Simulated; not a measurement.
# Timings for GeSi2H2S: r²SCAN, CCSD(T) and more

GeSi2H2S (SMILES [SiH]1=[Ge]2[S][SiH]12) has 6 atoms, and is taken here as neutral and with spin multiplicity 1. A run at the CCSD(T)/def2-SVP level (96 basis functions) took 18 s, on 1 thread of an Intel Xeon at 2.5 GHz (Skylake/Cascade Lake).

Neighbour distances include: Ge–S 2.36 Å, Ge–Si 2.52 to 2.78 Å, Si–S 2.15 Å, Si–Si 2.27 Å. Single points, computed with an electronic-structure code. Hardware for each run: 1 thread of an Intel Xeon at 2.5 GHz (Skylake/Cascade Lake).

| Method | Basis | Energy (hartree) | Correlation energy (hartree) | HOMO–LUMO gap (eV) | Dipole (D) | Wall time | Notes |
| --- | --- | --- | --- | --- | --- | --- | --- |
| PBE0 | def2-TZVPD (204 functions) | −3054.78409 | – | 3.52 | 0.97 | 38 s | also forces |
| MP2 | def2-TZVPP (202 functions) | −3052.57918 | −0.63785 | – | – | 24 s | 24 frozen orbitals |
| CCSD(T) | def2-SVP (96 functions) | −3051.92029 | −0.58697 | – | – | 18 s | 24 frozen orbitals |

No ratio to PBE0/def2-TZVPD is drawn for MP2/def2-TZVPP or CCSD(T)/def2-SVP, since the runs differ in settings.

Another geometry was used too. Neighbour distances include: Ge–S 2.23 Å, Ge–Si 2.58 to 2.84 Å, Si–S 2.19 Å, Si–Si 2.25 Å. Single point, computed with an electronic-structure code. Settings: def2-SVP (96 functions); no search from other starts. r²SCAN-D4 took 6.3 s on 1 thread of an Intel Xeon at 2.5 GHz (Skylake/Cascade Lake). Result: energy −3054.73525 hartree.

The CCSD(T)/def2-SVP run was launched with `dft run input.yaml --threads 1 --pin off --max-ram 2610MiB --events-out events.jsonl --progress --plain --runs-dir runs`.

Times are wall-clock times, each measured once on a host shared with other jobs, which makes it rough. The times of the program are those of a development build of December 2026. Unless noted, its times include a search for a lower state from other starts. Results belong to these settings; their convergence is not shown here.
